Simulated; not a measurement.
# C5H3NS: results and run times by method

C5H3NS (SMILES CC(=S)C#CC#N) has 10 atoms, and is taken here as neutral and with spin multiplicity 1. A run at the CCSD(T)/def2-SVP level (117 basis functions) needed 24 s, on 2 threads of an Arm Neoverse V1. Every run below took under a minute.

Neighbour distances: C–S 1.64 Å, C–N 1.17 Å, C–C 1.22 to 1.51 Å, C–H 1.10 Å. Single points, run with an electronic-structure code. Each run used 2 threads of an Arm Neoverse V1.

| Method | Basis | Energy (hartree) | Correlation energy (hartree) | Wall time | Notes |
| --- | --- | --- | --- | --- | --- |
| MP2 | def2-TZVPP (270 functions) | −644.19633 | −1.13247 | 17 s | 11 frozen orbitals |
| CCSD(T) | def2-SVP (117 functions) | −643.65476 | −1.00564 | 24 s | 11 frozen orbitals |

No ratio is drawn from the two times, since the runs differ in settings.

Another geometry was used too. Neighbour distances: C–S 1.64 Å, C–N 1.15 Å, C–C 1.22 to 1.49 Å, C–H 1.09 Å. Single point, run with an electronic-structure code. Settings: def2-SVP (117 functions); no search from other starts. r²SCAN-D4 took 2.6 s on 2 threads of an Arm Neoverse V1. Result: energy −644.69761 hartree.

The CCSD(T)/def2-SVP run was launched with `dft run input.yaml --threads 2 --pin off --max-ram 4350MiB --events-out events.jsonl --progress --plain --runs-dir runs`.

Times are wall-clock times, each measured once on a host shared with other jobs, which makes it rough. The times of the program are those of a development build of December 2026. Unless noted, its times include a search for a lower state from other starts. The results hold for the settings shown, and need not be converged.
